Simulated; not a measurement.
# InH5SO3 at 2 levels of theory: results, times and hardware

InH5SO3 has 10 atoms, and is taken here as neutral and with spin multiplicity 1. A run at the r²SCAN-D4/def2-SVP level (111 basis functions) finished in 2.9 s, on 2 threads of an Arm Neoverse V2. Every run below took under ten seconds.

Neighbour distances include: In–S 2.91 Å, In–O 2.05 to 2.20 Å, S–O 1.49 to 1.60 Å, In–H 1.68 Å. Single points, computed with an electronic-structure code. Hardware for each run: 2 threads of an Arm Neoverse V2.

| Method | Basis | Energy (hartree) | HOMO–LUMO gap (eV) | Wall time | Notes |
| --- | --- | --- | --- | --- | --- |
| r²SCAN-D4 | def2-SVP (111 functions) | −816.57001 | 5.38 | 2.9 s | no search from other starts; core potential |
| HF | STO-3G (56 functions) | −6300.31654 | – | 0.56 s |  |

No ratio is drawn from the two times, since the runs differ in settings.

The r²SCAN-D4/def2-SVP run was launched with `dft run input.yaml --threads 2 --pin off --max-ram 5220MiB --events-out events.jsonl --progress --plain --runs-dir runs`.

Each time is the wall time of a single run on a shared host, where other jobs can slow it. The program was a development build of December 2026, and later builds may differ in speed. Unless noted, its times include a search for a lower state from other starts. The results hold for the settings shown, and need not be converged.
